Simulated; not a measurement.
# The cost of calculations on CH4FNSi

CH4FNSi has 8 atoms, and is taken here with a charge of +1 and with spin multiplicity 2. A run at the B3LYP-D3(BJ)-ATM/aug-cc-pVDZ level (132 basis functions) took 10 s, on 2 threads of an Arm Neoverse V1.

Neighbour distances include: Si–N 1.64 Å, Si–C 1.78 Å, C–F 1.32 Å, C–N 1.37 Å. The geometry need not be a minimum. Single point, computed with an electronic-structure code. Settings: aug-cc-pVDZ (132 functions); unrestricted. B3LYP-D3(BJ)-ATM took 10 s on 2 threads of an Arm Neoverse V1. Result: energy −484.21377 hartree.

Another geometry was used too. Neighbour distances include: Si–N 1.69 Å, Si–C 1.77 Å, C–F 1.45 Å, C–N 1.40 Å. The geometry need not be a minimum. Single point, computed with an electronic-structure code. Settings: aug-cc-pVDZ (132 functions); unrestricted; no search from other starts; scalar-relativistic. PBE0 took 3.4 s on 2 threads of an Arm Neoverse V1. Result: energy −484.50865 hartree.

The B3LYP-D3(BJ)-ATM run was launched with `dft run in.yaml --threads 2 --pin off --events-out ev --progress --plain --max-ram 4352MiB`.

Times are wall-clock times, each measured once on a shared host, where other jobs can slow it. The times of the program are those of a development build of December 2026. Unless noted, its times include a search for a lower state from other starts. Results belong to these settings; their convergence is not shown here.
